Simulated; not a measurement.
# What PBE and CCSD(T) cost for HfGe2Si7NH14Cl3

HfGe2Si7NH14Cl3 has 28 atoms, and is taken here as neutral and with spin multiplicity 1. A run at the CCSD(T)/def2-SVP level (291 basis functions) needed 21 s, on one NVIDIA H100 GPU and 11 threads of an AMD EPYC 7R13 (Zen 3).

Neighbour distances include: Hf–Ge 3.37 Å, Hf–Cl 2.35 to 2.36 Å, Hf–N 1.98 Å, Ge–Ge 2.46 Å. Single points, run with an electronic-structure code. Settings: core potential. Each run used one NVIDIA H100 GPU and 11 threads of an AMD EPYC 7R13 (Zen 3).

| Method | Basis | Energy (hartree) | Dipole (D) | Wall time | Notes |
| --- | --- | --- | --- | --- | --- |
| LDA | def2-TZVPP | −7653.31479 | 2.74 | 6.3 s | also forces |
| PBE-D4 | def2-TZVPP | −7670.56123 | 2.56 | 8.2 s | also forces |
| B97M-V | def2-TZVPP | −7671.16773 | 2.32 | 12 s | also forces |
| r²SCAN-D4 | def2-TZVPP | −7672.53001 | 2.67 | 9.3 s | also forces |
| B3LYP-D4 | def2-TZVPP | −7673.16524 | 2.61 | 11 s | also forces |
| PBE0-D4 | def2-TZVPP | −7670.95263 | 2.64 | 10 s | also forces |
| ωB97M-V | def2-TZVPP | −7672.23328 | 2.58 | 12 s | also forces |
| B2PLYP | def2-TZVPP | −7670.65934 | – | 9.0 s |  |
| MP2 | def2-TZVPP | −7664.82697 | – | 8.1 s |  |
| CCSD(T) | def2-SVP (291 functions) | −7662.72089 | – | 21 s |  |

No ratio to PBE-D4/def2-TZVPP is drawn for the higher levels, because of different settings or a GPU on a shared host.

Times are wall-clock times, each measured once on a shared host, where other jobs can slow it. Other jobs may have used the GPU too. The times of the program are those of a development build of December 2026. Unless noted, its times include a search for a lower state from other starts. Results belong to these settings; their convergence is not shown here.
